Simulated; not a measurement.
# How long does HSE06 take for ZnGa31Sb32?

The system is a supercell of composition ZnGa31Sb32 with a charge of −1 per cell. A run at the HSE06 level (64 atoms, 1×1×1 shifted k mesh) needed 80 s, on one NVIDIA GB300 GPU and 8 threads of an Arm Neoverse V2. Every run below took under five minutes.

Cell: 64 atoms, edges of 12.227 Å, angles of 90°, 28.56 Å³ per atom. Single point with forces, populations and analysis of states, computed with an electronic-structure code. Settings: plane waves to 420 eV with PAW; a 1×1×1 shifted k mesh; no spin polarisation; symmetry off. HSE06 took 80 s on one NVIDIA GB300 GPU and 8 threads of an Arm Neoverse V2. Result: largest force 0.158 eV/Å.

At one k point in this cell, the results of HSE06 may be off.

Starting cell: 64 atoms, edges of 12.227 Å, angles of 90°, 28.56 Å³ per atom. Its atoms' positions may differ from those above. Relaxation of the atoms, run with an electronic-structure code. Further output: populations. Settings: plane waves to 420 eV with PAW; a 1×1×1 shifted k mesh; no spin polarisation; symmetry off. PBEsol took 10 s on one NVIDIA GB300 GPU and 8 threads of an Arm Neoverse V2. Result: gap 0.68 eV.

The HSE06 run was launched with `dft run in.yaml --threads 8 --pin off --max-ram 118750MiB --runs-dir r --events-out ev --progress --plain --backend cuda --devices 0,`.

Times are wall-clock times, each measured once on a shared host, where other jobs can slow it. Other jobs may have used the GPU too. The times of the program are those of a development build of December 2026. Gaps lie between the cell's highest filled and lowest empty level on the k mesh. The results hold for the settings shown, and need not be converged.
